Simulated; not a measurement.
# What PBEsol and HSE06 cost for AlAs

The system is a periodic cell of composition AlAs. A run at the HSE06 level (96 atoms, 1×1×1 shifted k mesh) took 2.1 min, on one NVIDIA GB300 GPU and 8 threads of an Arm Neoverse V2. Every run below took under five minutes.

Cell: 96 atoms, space group P6_3mc, edges of 12.012, 13.871 and 13.158 Å, angles of 90°, 22.84 Å³ per atom. Single points with forces, populations and analysis of states, run with an electronic-structure code. Settings: a 1×1×1 shifted k mesh; no spin polarisation; symmetry off. Hardware for each run: one NVIDIA GB300 GPU and 8 threads of an Arm Neoverse V2.

| Method | Basis | Gap (eV) | Largest force (eV/Å) | Wall time | Notes |
| --- | --- | --- | --- | --- | --- |
| PBEsol | PAW, 420 eV | 1.85 | 0.017 | 11 s | also stress |
| r²SCAN | PAW, 500 eV | 2.35 | 0.014 | 12 s |  |
| HSE06 | PAW, 420 eV | 2.64 | 0.013 | 2.1 min |  |

No ratio to PBEsol is drawn for r²SCAN or HSE06, since the runs differ in settings. From PBEsol to HSE06 the gap goes from 1.85 to 2.64 eV.

The HSE06 run was launched with `dft run in.yaml --threads 8 --pin off --max-ram 118750MiB --runs-dir r --events-out ev --progress --plain --backend cuda --devices 0,`.

Times are wall-clock times, each measured once on a host shared with other jobs, which makes it rough. Other jobs may have used the GPU too. The program was a development build of December 2026, and later builds may differ in speed. Gaps are read on the k mesh, which can miss the band edges. Results belong to these settings; their convergence is not shown here.
